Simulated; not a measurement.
# The cost of calculations on MnOF4

MnOF4 has 6 atoms, and is taken here as neutral and with spin multiplicity 2. A run at the PBE0-D4/def2-TZVPD level (248 basis functions) took 16 s, on 4 threads of an Arm Neoverse V1, building on an earlier run. Every run below took under a minute.

Neighbour distances: Mn–F 1.79 Å, Mn–O 1.52 Å. Single points, computed with an electronic-structure code. Settings: unrestricted. Hardware for each run: 4 threads of an Arm Neoverse V1.
- PBE-D4 (def2-TZVPD, 248 functions; no search from other starts; started from an earlier run): 6.5 s; energy −1625.21397 hartree
- r²SCAN-D4 (def2-TZVPD, 248 functions; no search from other starts; started from an earlier run): 13 s; energy −1625.63870 hartree
- HSE06-D3(BJ) (def2-TZVP, 200 functions; also forces): 13 s; energy −1625.05058 hartree, dipole 2.22 D
- PBE0-D4 (def2-TZVPD, 248 functions; no search from other starts; started from an earlier run): 16 s; energy −1625.08389 hartree

No ratio to PBE-D4/def2-TZVPD is drawn for r²SCAN-D4/def2-TZVPD, HSE06-D3(BJ)/def2-TZVP or PBE0-D4/def2-TZVPD, because of different settings or a start from an earlier run. ⟨S²⟩ of the unrestricted determinant reaches 0.93, against 0.75 for a pure spin state.

The PBE0-D4/def2-TZVPD run was launched with `dft run in.yaml --threads 4 --pin off --events-out ev --progress --plain --max-ram 3916MiB`.

Times are wall-clock times, each measured once on a host shared with other jobs, which makes it rough. The times of the program are those of a development build of December 2026. Unless noted, its times include a search for a lower state from other starts. The results hold for the settings shown, and need not be converged.
